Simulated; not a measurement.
# MgIn2S4: results and run times by method

The system is a crystal of composition MgIn2S4. A run at the r²SCAN level (14 atoms, 5×5×5 k mesh) took 87 s, on 1 thread of an Intel Xeon Platinum 8375C (Ice Lake).

Cell: 14 atoms, space group I-42d, edges of 7.658 Å, angles of 108.6°, 108.6° and 111.3°, 24.67 Å³ per atom. Single points with forces, stress, populations and field gradients, run with an electronic-structure code. Settings: a 5×5×5 k mesh; no spin polarisation. Each one ran with 1 thread of an Intel Xeon Platinum 8375C (Ice Lake).

| Method | Basis | Gap (eV) | Pressure (GPa) | Largest force (eV/Å) | Wall time | Notes |
| --- | --- | --- | --- | --- | --- | --- |
| PBE | PAW, 420 eV | 1.50 | 0.1 | 0.030 | 43 s |  |
| r²SCAN | PAW, 500 eV | 1.92 | −1.6 | 0.124 | 87 s | also fields on a grid |

No ratio is drawn from the two times, since the runs differ in settings.

The r²SCAN run was launched with `dft run input.yaml --threads 1 --pin off --max-ram 2560MiB --backend cpu --events-out ev --progress --plain --runs-dir out`.

Each time is the wall time of a single run on a shared host, where other jobs can slow it. The program was a development build of December 2026, and later builds may differ in speed. Gaps are read on the k mesh, which can miss the band edges. Results belong to these settings; their convergence is not shown here.
